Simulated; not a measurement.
# The cost of calculations on ZnBSiCl

ZnBSiCl (SMILES Cl[B]1[Si][Zn]1) has 4 atoms, and is taken here as neutral and with spin multiplicity 3, which need not be its ground state. A run at the CCSD(T)/def2-TZVP level (153 basis functions) took 6.3 min, on 1 thread of an AMD EPYC (Zen 3). Every run below took under ten minutes.

Neighbour distances: Zn–Si 2.53 Å, Zn–B 2.44 Å, B–Cl 1.71 Å, B–Si 1.87 Å. Single points, computed with an electronic-structure code. Settings: unrestricted. Each run used 1 thread of an AMD EPYC (Zen 3).

| Method | Basis | Energy (hartree) | Correlation energy (hartree) | Dipole (D) | Wall time | Notes |
| --- | --- | --- | --- | --- | --- | --- |
| PBE0 | def2-TZVPD (177 functions) | −2553.35159 | – | 0.45 | 58 s | also forces |
| CCSD(T) | def2-TZVP (153 functions) | −2551.89841 | −1.00813 | – | 6.3 min | 16 frozen orbitals |

No cost ratio is given, since the runs differ in settings.

The CCSD(T)/def2-TZVP run was launched with `dft run input.yaml --threads 1 --pin off --max-ram 2610MiB --events-out events.jsonl --progress --plain --runs-dir runs`.

Times are wall-clock times, each measured once on a shared host, where other jobs can slow it. The times of the program are those of a development build of December 2026. Unless noted, its times include a search for a lower state from other starts. Results belong to these settings; their convergence is not shown here.
